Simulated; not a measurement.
# Timings for C5H5Cl: r²SCAN, CCSD(T) and more

C5H5Cl (SMILES C#CC1(Cl)CC1) has 11 atoms, and is taken here as neutral and with spin multiplicity 1. A run at the CCSD(T)/def2-SVP level (113 basis functions) finished in 13 s, on 2 threads of an Arm Neoverse V1. Every run below took under a minute.

Neighbour distances: C–Cl 1.78 Å, C–C 1.21 to 1.51 Å, C–H 1.07 to 1.09 Å. Single points, computed with an electronic-structure code. Each one ran with 2 threads of an Arm Neoverse V1.

| Method | Basis | Energy (hartree) | Correlation energy (hartree) | Wall time | Notes |
| --- | --- | --- | --- | --- | --- |
| MP2 | def2-TZVPP (267 functions) | −652.71234 | −0.98738 | 8.1 s | 10 frozen orbitals |
| CCSD(T) | def2-SVP (113 functions) | −652.22778 | −0.87325 | 13 s | 10 frozen orbitals |

No cost ratio is given, since the runs differ in settings.

Another geometry was used too. Neighbour distances: C–Cl 1.78 Å, C–C 1.20 to 1.50 Å, C–H 1.05 to 1.08 Å. Single point, run with an electronic-structure code. Settings: def2-SVP (113 functions); no search from other starts. r²SCAN-D4 took 2.2 s on 2 threads of an Arm Neoverse V1. Result: energy −653.19605 hartree, HOMO–LUMO gap 5.62 eV.

The CCSD(T)/def2-SVP run was launched with `dft run input.yaml --threads 2 --pin off --max-ram 5220MiB --events-out events.jsonl --progress --plain --runs-dir runs`.

Times are wall-clock times, each measured once on a host shared with other jobs, which makes it rough. The program was a development build of December 2026, and later builds may differ in speed. Unless noted, its times include a search for a lower state from other starts. Results belong to these settings; their convergence is not shown here.
